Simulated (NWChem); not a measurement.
What CAM-B3LYP and B3LYP cost for C2H4Cl2Si

C2H4Cl2Si has 9 atoms, and is taken here as neutral and with spin multiplicity 1. A run at the B3LYP-D3(0)/6-31G* level (90 basis functions) needed 15 s in NWChem, on 1 thread of an Intel Xeon 6975P-C (Granite Rapids).

Neighbour distances: C–Cl 1.71 Å, Si–C 1.89 Å, Si–H 1.53 Å, C–H 1.09 to 1.10 Å. No bond of normal length joins CCl2 and CH4Si, which come within 3.29 Å. Single point, computed with NWChem 7.3.0. Settings: pcseg-1. CAM-B3LYP took 34 s on 1 thread of an Intel Xeon 6975P-C (Granite Rapids). Result: energy −1288.24616 hartree.

Another geometry was used too. Neighbour distances: C–Cl 1.71 Å, Si–C 1.89 Å, Si–H 1.53 Å, C–H 1.09 to 1.10 Å. No bond of normal length joins CCl2 and CH4Si, which come within 3.82 Å. Single point, run with NWChem 7.3.0. Settings: 6-31G* (90 functions). B3LYP-D3(0) took 15 s on 1 thread of an Intel Xeon 6975P-C (Granite Rapids). Result: energy −1288.31727 hartree, dipole 1.05 D.

The B3LYP-D3(0)/6-31G* run was launched with:
    nwchem c2h4cl2si.nw > c2h4cl2si.out

Each time is the wall time of a single run on a shared host, where other jobs can slow it. The results hold for the settings shown, and need not be converged.
